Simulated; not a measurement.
# How long does HSE06 take for Ga31SnP32?

The system is a supercell of composition Ga31SnP32 with a charge of +1 per cell. A run at the HSE06 level (64 atoms, 1×1×1 k mesh) took 53 s, on one NVIDIA H100 GPU and 2 threads of an AMD EPYC 7R13 (Zen 3). Every run below took under a minute.

Cell: 64 atoms, edges of 10.877 Å, angles of 90°, 20.11 Å³ per atom. Single points with forces, populations and analysis of states, run with an electronic-structure code. Settings: no spin polarisation. Each run used one NVIDIA H100 GPU and 2 threads of an AMD EPYC 7R13 (Zen 3).
- PBE (plane waves to 420 eV with PAW; 1×1×1 shifted mesh; symmetry off): 7.6 s; gap 1.94 eV, largest force 0.016 eV/Å
- PBEsol (plane waves to 420 eV with PAW; 1×1×1 mesh): 7.9 s; gap 1.31 eV, largest force 0.105 eV/Å
- r²SCAN (plane waves to 500 eV with PAW; 1×1×1 shifted mesh; symmetry off): 16 s; gap 2.26 eV, largest force 0.071 eV/Å
- HSE06 (plane waves to 420 eV with PAW; 1×1×1 mesh): 53 s; gap 2.23 eV, largest force 0.271 eV/Å

No ratio to PBE is drawn for r²SCAN or HSE06, since the runs differ in settings. The gap is 0.92 eV wider with HSE06 than with PBEsol.

The HSE06 run was launched with `dft run in.yaml --threads 2 --pin off --max-ram 30400MiB --runs-dir r --events-out ev --progress --plain --backend cuda --devices 0, --max-vram 18GiB`.

Each time is the wall time of a single run on a shared host, where other jobs can slow it. Other jobs may have used the GPU too. The program was a development build of December 2026, and later builds may differ in speed. Gaps lie between the cell's highest filled and lowest empty level on the k mesh. Results belong to these settings; their convergence is not shown here.
